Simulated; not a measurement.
# Timings for BSiNH4S: PBE, CCSD(T) and more

BSiNH4S has 8 atoms, and is taken here as neutral and with spin multiplicity 1. A run at the CCSD(T)/def2-TZVPP level (202 basis functions) took 65 s, on 2 threads of an Arm Neoverse V2. Every run below took under five minutes.

Neighbour distances include: Si–S 2.24 Å, B–S 1.85 Å, B–Si 1.91 Å, B–N 1.41 Å. Single points, computed with an electronic-structure code. Settings: def2-TZVPP (202 functions). Each run used 2 threads of an Arm Neoverse V2.
- PBE-D4: 2.6 s; energy −769.25877 hartree
- r²SCAN-D4: 5.5 s; energy −769.57133 hartree
- B3LYP-D4: 3.1 s; energy −769.72191 hartree
- PBE0-D4: 3.5 s; energy −769.31815 hartree, HOMO–LUMO gap 3.87 eV
- ωB97M-V: 11 s; energy −769.58570 hartree
- CCSD(T) (12 frozen orbitals): 65 s; energy −768.56455 hartree, correlation energy −0.69525 hartree

With matching settings and hardware, r²SCAN-D4 took about 2.2 times as long as PBE-D4, ωB97M-V about 4.3 times and CCSD(T) about 25 times.

The CCSD(T) run was launched with `dft run in.yaml --threads 2 --pin off --events-out ev --progress --plain --max-ram 4352MiB`.

Each time is the wall time of a single run on a host shared with other jobs, which makes it rough. The times of the program are those of a development build of December 2026. Unless noted, its times include a search for a lower state from other starts. The results hold for the settings shown, and need not be converged.
